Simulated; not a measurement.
# CFLiS: results and run times by method

CFLiS (SMILES [F][Li-][C+]=S) has 4 atoms, and is taken here as neutral and with spin multiplicity 1. A run at the CCSD(T)/def2-TZVPP level (123 basis functions) needed 2.9 s, on 2 threads of an Arm Neoverse V1. Every run below took under ten seconds.

Neighbour distances: C–S 1.52 Å, Li–F 1.59 Å, Li–C 2.18 Å. Single points, computed with an electronic-structure code. Hardware for each run: 2 threads of an Arm Neoverse V1.

| Method | Basis | Energy (hartree) | Correlation energy (hartree) | HOMO–LUMO gap (eV) | Dipole (D) | Wall time | Notes |
| --- | --- | --- | --- | --- | --- | --- | --- |
| PBE0 | def2-TZVPD (140 functions) | −543.42248 | – | 3.34 | 9.81 | 2.0 s | also forces |
| CCSD(T) | def2-TZVPP (123 functions) | −543.01351 | −0.65822 | – | – | 2.9 s | 7 frozen orbitals |

No ratio is drawn from the two times, since the runs differ in settings.

Another geometry was used too. Neighbour distances: C–S 1.51 Å, Li–F 1.56 Å, Li–C 2.14 Å. Single point, run with an electronic-structure code. Settings: def2-SVP (55 functions); no search from other starts. r²SCAN-D4 took 0.87 s on 2 threads of an Arm Neoverse V1. Result: energy −543.30548 hartree.

The CCSD(T)/def2-TZVPP run was launched with `dft run input.yaml --threads 2 --pin off --max-ram 4350MiB --events-out events.jsonl --progress --plain --runs-dir runs`.

Times are wall-clock times, each measured once on a shared host, where other jobs can slow it. The program was a development build of December 2026, and later builds may differ in speed. Unless noted, its times include a search for a lower state from other starts. The results hold for the settings shown, and need not be converged.
